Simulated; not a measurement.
# The cost of calculations on In2H6O2

In2H6O2 has 10 atoms, and is taken here as neutral and with spin multiplicity 3, which need not be its ground state. A run at the PBE0-D4/def2-TZVP level (198 basis functions) took 38 s, on 4 threads of an Arm Neoverse N1. Every run below took under a minute.

Neighbour distances: In–In 3.35 Å, In–O 2.18 Å, In–H 1.71 to 1.73 Å, O–H 0.96 Å. Single points, computed with an electronic-structure code. Settings: def2-TZVP (198 functions); unrestricted; no search from other starts; core potential. Each one ran with 4 threads of an Arm Neoverse N1.
- PBE-D4 (started from an earlier run): 8.5 s; energy −534.09427 hartree
- r²SCAN-D4 (started from an earlier run): 21 s; energy −534.31560 hartree
- PBE0-D4: 38 s; energy −534.06694 hartree

No ratio to PBE-D4 is drawn for r²SCAN-D4 or PBE0-D4, because of different settings or a start from an earlier run.

The PBE0-D4 run was launched with `dft run in.yaml --threads 4 --pin off --events-out ev --progress --plain --max-ram 3916MiB`.

Each time is the wall time of a single run on a host shared with other jobs, which makes it rough. The program was a development build of December 2026, and later builds may differ in speed. The results hold for the settings shown, and need not be converged.
